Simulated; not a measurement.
# C12H10N2NbO2 at 3 levels of theory: results, times and hardware

C12H10N2NbO2 has 27 atoms, and is taken here with a charge of +1 and with spin multiplicity 1. A run at the PBE0-D4/def2-TZVP level (596 basis functions) needed 8.0 s, on one NVIDIA H100 GPU and 2 threads of an AMD EPYC 7R13 (Zen 3). Every run below took under a minute.

Neighbour distances include: Nb–N 2.05 Å, Nb–C 2.39 to 2.48 Å, C–O 1.19 Å, C–N 1.21 Å. Single points, computed with an electronic-structure code. Settings: def2-TZVP (596 functions); no search from other starts; density fitting; core potential. Each one ran with one NVIDIA H100 GPU and 2 threads of an AMD EPYC 7R13 (Zen 3).

| Method | Energy (hartree) | HOMO–LUMO gap (eV) | Wall time | Notes |
| --- | --- | --- | --- | --- |
| PBE-D4 | −779.61855 | 1.72 | 6.0 s | started from an earlier run |
| LC-ωPBE | −779.88366 | 7.84 | 11 s | started from an earlier run |
| PBE0-D4 | −779.59039 | 3.46 | 8.0 s |  |

No ratio to PBE-D4 is drawn for LC-ωPBE or PBE0-D4, because of different settings or a start from an earlier run.

The PBE0-D4 run was launched with `dft run in.yaml --threads 2 --pin off --events-out ev --progress --plain --max-ram 32768MiB --backend cuda --devices 0, --max-vram 18GiB`.

Each time is the wall time of a single run on a host shared with other jobs, which makes it rough. Other jobs may have used the GPU too. The program was a development build of December 2026, and later builds may differ in speed. The results hold for the settings shown, and need not be converged.
